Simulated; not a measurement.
# How long does RPA@PBE take for Cr3?

Cr3 has 3 atoms, and is taken here with a charge of −1 and with spin multiplicity 4, which need not be its ground state. A run at the RPA@PBE/def2-TZVPD level (144 basis functions) finished in 2.8 s, on 4 threads of an Intel Xeon 6975P-C (Granite Rapids), building on an earlier run. Every run below took under ten seconds.

Neighbour distances: Cr–Cr 2.61 to 2.80 Å. Single points, run with an electronic-structure code. Settings: def2-TZVPD (144 functions); unrestricted; no search from other starts; started from an earlier run. Each run used 4 threads of an Intel Xeon 6975P-C (Granite Rapids).

| Method | Energy (hartree) | Correlation energy (hartree) | Wall time | Notes |
| --- | --- | --- | --- | --- |
| PBE-D4 | −3132.70013 | – | 1.7 s |  |
| B97M-V | −3132.63257 | – | 5.5 s |  |
| r²SCAN-D4 | −3133.31580 | – | 3.5 s |  |
| HF | −3129.96848 | – | 2.4 s |  |
| CAM-B3LYP-D4 | −3133.50027 | – | 4.4 s |  |
| PBE0-D4 | −3132.74666 | – | 3.0 s |  |
| r²SCAN0-D4 | −3133.23128 | – | 4.9 s |  |
| PBE-QIDH | −3132.26957 | – | 5.0 s | 15 frozen orbitals |
| MP2 | −3131.01849 | −1.05001 | 2.8 s | 15 frozen orbitals |
| RPA@PBE | −3131.49691 | −1.74013 | 2.8 s | 15 frozen orbitals |

No ratio to PBE-D4 is drawn for the higher levels, because of a start from an earlier run. The highest filled level lies above zero in at least one run, where the extra charge is then held only by the finite basis. ⟨S²⟩ of the unrestricted determinant reaches 10.94, against 3.75 for a pure spin state.

The RPA@PBE run was launched with `dft run in.yaml --threads 4 --pin off --events-out ev --progress --plain --max-ram 3916MiB`.

Each time is the wall time of a single run on a shared host, where other jobs can slow it. The program was a development build of December 2026, and later builds may differ in speed. Results belong to these settings; their convergence is not shown here.
